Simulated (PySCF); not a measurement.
Timings for C3H7FN: BLYP, G₀W₀@PBE and more

C3H7FN (SMILES CN(C)[CH-]F) has 12 atoms, and is taken here with a charge of −1 and with spin multiplicity 1. A run at the G₀W₀@PBE/6-311+G** level (152 basis functions) took 59 s in PySCF, on 1 thread of an Arm Neoverse V2.

Neighbour distances: C–F 1.50 Å, C–N 1.43 to 1.47 Å, C–H 1.09 to 1.15 Å. Single points, computed with PySCF 2.14.0.

Method    Basis                      Energy (hartree)  HOMO–LUMO gap (eV)  Wall time  Hardware                                        Notes
BLYP      def2-SVP (105 functions)   −272.71929        2.09                42 s       1 thread, Intel Xeon Platinum 8375C (Ice Lake)  also forces
r²SCAN    def2-SVPD (159 functions)  −272.71122        2.49                2.3 min    1 thread, Intel Xeon Platinum 8375C (Ice Lake)  also forces
HF        def2-SVP (105 functions)   −271.23228        10.50               11 s       1 thread, Intel Xeon Platinum 8375C (Ice Lake)  also forces
B3LYP     6-31G* (89 functions)      −273.01861        4.70                38 s       1 thread, Intel Xeon Platinum 8375C (Ice Lake)  Cartesian functions; also forces
PBE0      def2-SVP (105 functions)   −272.52094        4.33                40 s       1 thread, Intel Xeon Platinum 8375C (Ice Lake)  also forces
G₀W₀@PBE  6-31+G* (104 functions)    –                 4.05                30 s       1 thread, Arm Neoverse V2
G₀W₀@PBE  6-311+G** (152 functions)  –                 3.89                59 s       1 thread, Arm Neoverse V2

On like hardware and at like settings, PBE0/def2-SVP took about as long as BLYP/def2-SVP. No ratio to BLYP/def2-SVP is drawn for the other higher levels, since the runs differ in hardware or settings. The highest filled level lies above zero in at least one run, where the extra charge is then held only by the finite basis. The GW gap is that between quasiparticle levels.

The G₀W₀@PBE/6-311+G** run was launched with:
    OMP_NUM_THREADS=1 python job.py

Each time is the wall time of a single run on a host shared with other jobs, which makes it rough. Results belong to these settings; their convergence is not shown here.
